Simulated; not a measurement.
# Timings for Ga6S10: PBE, MP2 and more

Ga6S10 has 16 atoms, and is taken here with a charge of −1 and with spin multiplicity 2. A run at the MP2/def2-SVP level (372 basis functions) needed 8.0 s, on one NVIDIA H100 GPU and 2 threads of an AMD EPYC 7R13 (Zen 3), building on an earlier run.

Neighbour distances: Ga–S 2.08 to 2.64 Å, S–S 2.09 to 2.15 Å. Single points, computed with an electronic-structure code. Settings: unrestricted; no search from other starts; started from an earlier run. Each run used one NVIDIA H100 GPU and 2 threads of an AMD EPYC 7R13 (Zen 3).

| Method | Basis | Energy (hartree) | Correlation energy (hartree) | Wall time | Notes |
| --- | --- | --- | --- | --- | --- |
| PBE-D4 | def2-TZVP (658 functions) | −15528.50985 | – | 14 s | density fitting; also forces |
| revPBE-D4 | def2-TZVP (658 functions) | −15530.41192 | – | 16 s | density fitting |
| r²SCAN-D4 | def2-TZVP (658 functions) | −15531.55983 | – | 21 s | density fitting |
| PBE0-D4 | def2-TZVP (658 functions) | −15529.01896 | – | 20 s | density fitting |
| MP2 | def2-SVP (372 functions) | −15515.15397 | −2.50316 | 8.0 s | 104 frozen orbitals |

No ratio to PBE-D4/def2-TZVP is drawn for r²SCAN-D4/def2-TZVP, PBE0-D4/def2-TZVP or MP2/def2-SVP, since the runs differ in settings.

The MP2/def2-SVP run was launched with `dft run in.yaml --threads 2 --pin off --events-out ev --progress --plain --max-ram 20480MiB --backend cuda --devices 0, --max-vram 18GiB`.

Times are wall-clock times, each measured once on a shared host, where other jobs can slow it. Other jobs may have used the GPU too. The times of the program are those of a development build of December 2026. Results belong to these settings; their convergence is not shown here.
